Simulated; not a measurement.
# What PBE and PBE0 cost for MnO2

MnO2 has 3 atoms, and is taken here as neutral and with spin multiplicity 2. A run at the PBE0-D4/def2-TZVP level (107 basis functions) needed 5.5 s, on 4 threads of an Arm Neoverse V1, building on an earlier run.

Neighbour distances: Mn–O 1.79 Å, O–O 1.39 Å. Single points, computed with an electronic-structure code. Settings: def2-TZVP (107 functions); unrestricted; no search from other starts; started from an earlier run. Hardware for each run: 4 threads of an Arm Neoverse V1.

| Method | Energy (hartree) | Dipole (D) | Wall time | Notes |
| --- | --- | --- | --- | --- |
| PBE-D4 | −1300.99633 | 4.04 | 4.9 s | also forces |
| revPBE-D4 | −1301.23640 | – | 4.4 s |  |
| r²SCAN-D4 | −1301.26414 | – | 12 s |  |
| PBE0-D4 | −1300.95533 | – | 5.5 s |  |
| ωB97X-V | −1301.12795 | – | 36 s |  |

No ratio to PBE-D4 is drawn for r²SCAN-D4, PBE0-D4 or ωB97X-V, since the runs differ in settings. ⟨S²⟩ of the unrestricted determinant reaches 2.17, against 0.75 for a pure spin state.

The PBE0-D4 run was launched with `dft run in.yaml --threads 4 --pin off --events-out ev --progress --plain --max-ram 3916MiB`.

Times are wall-clock times, each measured once on a shared host, where other jobs can slow it. The times of the program are those of a development build of December 2026. The results hold for the settings shown, and need not be converged.
